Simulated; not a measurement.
# The cost of calculations on CH8O2Si2

CH8O2Si2 (SMILES C[Si](O)(O)[SiH3]) has 13 atoms, and is taken here as neutral and with spin multiplicity 1. A run at the CCSD(T)/def2-TZVPP level (289 basis functions) finished in 13 s, on one NVIDIA H100 GPU and 2 threads of an AMD EPYC 7R13 (Zen 3). Every run below took under a minute.

Neighbour distances include: Si–Si 2.35 Å, Si–O 1.64 to 1.65 Å, Si–C 1.87 Å, Si–H 1.49 Å. Single points, computed with an electronic-structure code. Each one ran with one NVIDIA H100 GPU and 2 threads of an AMD EPYC 7R13 (Zen 3).

| Method | Basis | Energy (hartree) | Correlation energy (hartree) | HOMO–LUMO gap (eV) | Dipole (D) | Wall time | Notes |
| --- | --- | --- | --- | --- | --- | --- | --- |
| PBE-D4 | def2-TZVPP (289 functions) | −772.04954 | – | 5.74 | 2.53 | 3.9 s | also forces |
| r²SCAN-D4 | def2-TZVPP (289 functions) | −772.41761 | – | 6.37 | 2.57 | 4.5 s | also forces |
| PBE0-D4 | def2-TZVPP (289 functions) | −772.11756 | – | 7.84 | – | 3.8 s |  |
| ωB97M-V | def2-TZVPP (289 functions) | −772.44593 | – | 11.49 | 2.57 | 8.5 s | also forces |
| ωB97X-V | def2-TZVPP (289 functions) | −772.41336 | – | 12.11 | – | 8.5 s |  |
| B2PLYP | def2-TZVPP (289 functions) | −772.18776 | – | – | – | 8.0 s | 13 frozen orbitals |
| MP2 | def2-QZVPP (551 functions) | −771.34454 | −0.97815 | – | – | 13 s | 13 frozen orbitals |
| CCSD(T) | def2-TZVPP (289 functions) | −771.33034 | −0.99170 | – | – | 13 s | 13 frozen orbitals |

No ratio to PBE-D4/def2-TZVPP is drawn for the higher levels, because of different settings or a GPU on a shared host.

Another geometry was used too. Neighbour distances include: Si–Si 2.35 Å, Si–O 1.65 Å, Si–C 1.86 Å, Si–H 1.49 Å. Single points, computed with an electronic-structure code. Settings: def2-TZVPP (289 functions). Hardware for each run: 4 threads of an Intel Xeon Platinum 8488C (Sapphire Rapids).

| Method | Energy (hartree) | Correlation energy (hartree) | HOMO–LUMO gap (eV) | Wall time | Notes |
| --- | --- | --- | --- | --- | --- |
| LDA | −768.75781 | – | 5.75 | 1.2 s |  |
| RPA@PBE | −771.78682 | −1.51264 | – | 6.5 s | 13 frozen orbitals |

At the same numerical settings on the same kind of machine, RPA@PBE took about 5.2 times as long as LDA.

The CCSD(T)/def2-TZVPP run was launched with `dft run in.yaml --threads 2 --pin off --events-out ev --progress --plain --max-ram 32768MiB --backend cuda --devices 0, --max-vram 18GiB`.

Each time is the wall time of a single run on a shared host, where other jobs can slow it. Other jobs may have used the GPU too. The program was a development build of December 2026, and later builds may differ in speed. Unless noted, its times include a search for a lower state from other starts. Results belong to these settings; their convergence is not shown here.
